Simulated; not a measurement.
# Timings for C7H6OS: r²SCAN, CCSD(T) and more

C7H6OS (SMILES O=Cc1cccc(S)c1) has 15 atoms, and is taken here as neutral and with spin multiplicity 1. A run at the CCSD(T)/def2-SVP level (160 basis functions) finished in 69 s, on 4 threads of an Arm Neoverse V1. Every run below took under five minutes.

Neighbour distances include: C–S 1.77 Å, C–O 1.21 Å, C–C 1.39 to 1.48 Å, S–H 1.35 Å. Single points, run with an electronic-structure code. Each one ran with 4 threads of an Arm Neoverse V1.

| Method | Basis | Energy (hartree) | Correlation energy (hartree) | HOMO–LUMO gap (eV) | Dipole (D) | Wall time | Notes |
| --- | --- | --- | --- | --- | --- | --- | --- |
| PBE0 | def2-SVPD (238 functions) | −742.87278 | – | 4.67 | 3.38 | 9.9 s | also forces |
| MP2 | def2-TZVPP (374 functions) | −742.59266 | −1.49886 | – | – | 16 s | 13 frozen orbitals |
| CCSD(T) | def2-SVP (160 functions) | −741.89286 | −1.32040 | – | – | 69 s | 13 frozen orbitals |

No ratio to PBE0/def2-SVPD is drawn for MP2/def2-TZVPP or CCSD(T)/def2-SVP, since the runs differ in settings.

Another geometry was used too. Neighbour distances include: C–S 1.77 Å, C–O 1.20 Å, C–C 1.38 to 1.47 Å, S–H 1.33 Å. Single point, computed with an electronic-structure code. Settings: def2-SVP (160 functions); no search from other starts. r²SCAN-D4 took 3.3 s on 4 threads of an Arm Neoverse V1. Result: energy −743.16794 hartree.

The CCSD(T)/def2-SVP run was launched with `dft run input.yaml --threads 4 --pin off --max-ram 7830MiB --events-out events.jsonl --progress --plain --runs-dir runs`.

Each time is the wall time of a single run on a host shared with other jobs, which makes it rough. The program was a development build of December 2026, and later builds may differ in speed. Unless noted, its times include a search for a lower state from other starts. Results belong to these settings; their convergence is not shown here.
